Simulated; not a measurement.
How long does CCSD(T) take for TaN2H3Cl2?

TaN2H3Cl2 (SMILES [NH]=[Ta]([NH2])([Cl])[Cl]) has 8 atoms, and is taken here as neutral and with spin multiplicity 1. A run at the CCSD(T)/def2-TZVPP level (244 basis functions) took 3.5 min, on 4 threads of an Arm Neoverse V2. Every run below took under five minutes.

Neighbour distances: Ta–Cl 2.32 Å, Ta–N 1.75 to 1.95 Å, N–H 1.01 Å. Single points, run with an electronic-structure code. Settings: core potential. Each one ran with 4 threads of an Arm Neoverse V2.

Method        Basis                       Energy (hartree)  Correlation energy (hartree)  HOMO–LUMO gap (eV)  Dipole (D)  Wall time  Notes
BLYP-D4       def2-TZVPP (244 functions)  −1089.00633       –                             4.39                –           2.4 s
revPBE-D4     def2-TZVPP (244 functions)  −1088.92003       –                             4.46                –           2.1 s
B97M-V        def2-TZVPP (244 functions)  −1088.78732       –                             4.92                –           8.5 s
r²SCAN-D4     def2-TZVPP (244 functions)  −1088.95548       –                             4.87                2.80        5.5 s      also forces
CAM-B3LYP-D4  def2-TZVPP (244 functions)  −1088.97354       –                             8.99                –           3.5 s
HSE06-D4      def2-TZVPP (244 functions)  −1088.57949       –                             5.79                –           3.2 s
PBE0-D4       def2-TZVPP (244 functions)  −1088.60146       –                             6.57                –           3.0 s
PBE-QIDH      def2-TZVPP (244 functions)  −1088.32639       –                             –                   –           5.5 s      12 frozen orbitals
MP2           def2-QZVPP (425 functions)  −1087.70202       −1.33939                      –                   –           15 s       12 frozen orbitals
RPA@PBE       def2-TZVPP (244 functions)  −1088.10451       −1.84963                      –                   –           5.5 s      12 frozen orbitals
CCSD(T)       def2-TZVPP (244 functions)  −1087.62052       −1.28939                      –                   –           3.5 min    12 frozen orbitals

On like hardware and at like settings, PBE-QIDH/def2-TZVPP took about 2.3 times as long as BLYP-D4/def2-TZVPP, RPA@PBE/def2-TZVPP about 2.3 times and CCSD(T)/def2-TZVPP about 88 times. No ratio to BLYP-D4/def2-TZVPP is drawn for r²SCAN-D4/def2-TZVPP or MP2/def2-QZVPP, since the runs differ in settings.

The CCSD(T)/def2-TZVPP run was launched with:
    dft run in.yaml --threads 4 --pin off --events-out ev --progress --plain --max-ram 10444MiB

Times are wall-clock times, each measured once on a shared host, where other jobs can slow it. The times of the program are those of a development build of December 2026. Unless noted, its times include a search for a lower state from other starts. Results belong to these settings; their convergence is not shown here.
